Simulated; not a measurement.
# What PBE and RPA@PBE cost for CH6B7N

CH6B7N has 15 atoms, and is taken here with a charge of −2 and with spin multiplicity 1. A run at the RPA@PBE/def2-SVPD level (228 basis functions) needed 16 s, on 4 threads of an Arm Neoverse N1, building on an earlier run. Every run below took under a minute.

Neighbour distances: C–N 1.18 Å, B–C 1.54 Å, B–B 1.66 to 1.84 Å, B–H 1.22 to 1.23 Å. Single points, run with an electronic-structure code. Settings: no search from other starts. Each one ran with 4 threads of an Arm Neoverse N1.

| Method | Basis | Energy (hartree) | Correlation energy (hartree) | HOMO–LUMO gap (eV) | Wall time | Notes |
| --- | --- | --- | --- | --- | --- | --- |
| LDA | def2-TZVPD (387 functions) | −267.81876 | – | 3.11 | 6.5 s | started from an earlier run |
| PBE-D4 | def2-TZVPD (387 functions) | −270.19611 | – | 2.89 | 14 s | started from an earlier run; also forces |
| r²SCAN-D4 | def2-TZVPD (387 functions) | −270.41387 | – | 3.59 | 19 s | started from an earlier run |
| HF | STO-3G (51 functions) | −264.99719 | – | 15.07 | 0.40 s |  |
| B3LYP-D4 | def2-TZVPD (387 functions) | −270.61193 | – | 3.92 | 20 s | started from an earlier run |
| LC-ωPBE | def2-TZVPD (387 functions) | −270.35870 | – | 7.49 | 17 s | started from an earlier run |
| PBE0-D4 | def2-TZVPD (387 functions) | −270.23893 | – | 4.26 | 20 s | started from an earlier run |
| MP2 | def2-SVPD (228 functions) | −269.37029 | −1.01411 | – | 8.5 s | 9 frozen orbitals; started from an earlier run |
| RPA@PBE | def2-SVPD (228 functions) | −269.90422 | −1.60504 | – | 16 s | 9 frozen orbitals; started from an earlier run |

No ratio to PBE-D4/def2-TZVPD is drawn for the higher levels, since the runs differ in settings. The highest filled level lies above zero in at least one run, where the extra charge is then held only by the finite basis.

The RPA@PBE/def2-SVPD run was launched with `dft run in.yaml --threads 4 --pin off --events-out ev --progress --plain --max-ram 4787MiB`.

Each time is the wall time of a single run on a shared host, where other jobs can slow it. The program was a development build of December 2026, and later builds may differ in speed. Results belong to these settings; their convergence is not shown here.
